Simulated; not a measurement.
# CH3F2Ga: results and run times by method

CH3F2Ga has 7 atoms, and is taken here as neutral and with spin multiplicity 1. A run at the r²SCAN-D4/def2-SVP level (89 basis functions) finished in 1.4 s, on 2 threads of an Arm Neoverse V1. Every run below took under ten seconds.

Neighbour distances: Ga–F 1.84 Å, C–F 1.39 Å, C–H 1.09 Å. No bond of normal length joins CH3F and GaF, which come within 2.41 Å. Single points, computed with an electronic-structure code. Each run used 2 threads of an Arm Neoverse V1.

| Method | Basis | Energy (hartree) | Wall time | Notes |
| --- | --- | --- | --- | --- |
| r²SCAN-D4 | def2-SVP (89 functions) | −2163.93930 | 1.4 s | no search from other starts |
| HF | STO-3G (36 functions) | −2136.03849 | 0.52 s |  |

No cost ratio is given, since the runs differ in settings.

The r²SCAN-D4/def2-SVP run was launched with `dft run input.yaml --threads 2 --pin off --max-ram 4350MiB --events-out events.jsonl --progress --plain --runs-dir runs`.

Each time is the wall time of a single run on a shared host, where other jobs can slow it. The times of the program are those of a development build of December 2026. Unless noted, its times include a search for a lower state from other starts. The results hold for the settings shown, and need not be converged.
